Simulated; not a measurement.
What PBE and CCSD(T) cost for CHSSe

CHSSe has 4 atoms, and is taken here with a charge of +1 and with spin multiplicity 1. A run at the CCSD(T)/def2-TZVPP level (135 basis functions) took 33 s, on 2 threads of an Arm Neoverse V2. Every run below took under a minute.

Neighbour distances: Se–S 2.00 Å, C–Se 1.67 Å, C–H 1.09 Å. Single points, computed with an electronic-structure code. Settings: def2-TZVPP (135 functions). Each run used 2 threads of an Arm Neoverse V2.

Method     Energy (hartree)  Correlation energy (hartree)  HOMO–LUMO gap (eV)  Wall time  Notes
PBE-D4     −2837.45181       –                             –                   1.2 s
r²SCAN-D4  −2837.95359       –                             –                   2.7 s
B3LYP-D4   −2838.06405       –                             –                   1.6 s
PBE0-D4    −2837.53568       –                             2.93                1.4 s
ωB97M-V    −2837.82254       –                             –                   5.5 s
CCSD(T)    −2836.02699       −0.66729                      –                   33 s       15 frozen orbitals

On like hardware and at like settings, r²SCAN-D4 took about 2.3 times as long as PBE-D4, ωB97M-V about 4.6 times and CCSD(T) about 28 times.

The CCSD(T) run was launched with:
    dft run in.yaml --threads 2 --pin off --events-out ev --progress --plain --max-ram 4352MiB

Times are wall-clock times, each measured once on a shared host, where other jobs can slow it. The program was a development build of December 2026, and later builds may differ in speed. Unless noted, its times include a search for a lower state from other starts. Results belong to these settings; their convergence is not shown here.
